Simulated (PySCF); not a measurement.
# C6H10SSi at 2 levels of theory: results, times and hardware

C6H10SSi (SMILES C#CC1CCC[SiH]1S) has 18 atoms, and is taken here as neutral and with spin multiplicity 1. An NMR calculation at the CAM-B3LYP/pcSseg-1 level (200 basis functions) took 56 s in PySCF, on 1 thread of an Arm Neoverse V1. Every run below took under a minute.

Neighbour distances include: Si–S 2.15 Å, Si–C 1.90 to 1.93 Å, C–C 1.20 to 1.54 Å, S–H 1.33 Å. NMR calculation with field gradients and fields on a grid, computed with PySCF 2.14.0 (with in-house routines). Settings: pcSseg-1 (200 functions); density fitting; continuum solvent, methanol. CAM-B3LYP took 56 s on 1 thread of an Arm Neoverse V1. Result: mean C shielding 138.2 ppm, mean H shielding 29.71 ppm, HOMO–LUMO gap 10.16 eV.

Another geometry was used too. Neighbour distances include: Si–S 2.08 Å, Si–C 1.92 to 1.95 Å, C–C 1.20 to 1.56 Å, S–H 1.32 Å. Single point, run with PySCF 2.14.0 (with in-house routines). Settings: 6-31+G* (172 functions); density fitting; continuum solvent, acetone. PBE took 14 s on 1 thread of an Arm Neoverse V1. Result: energy −921.63026 hartree, HOMO–LUMO gap 5.47 eV, dipole 1.85 D.

Times are wall-clock times, each measured once on a shared host, where other jobs can slow it. Results belong to these settings; their convergence is not shown here.
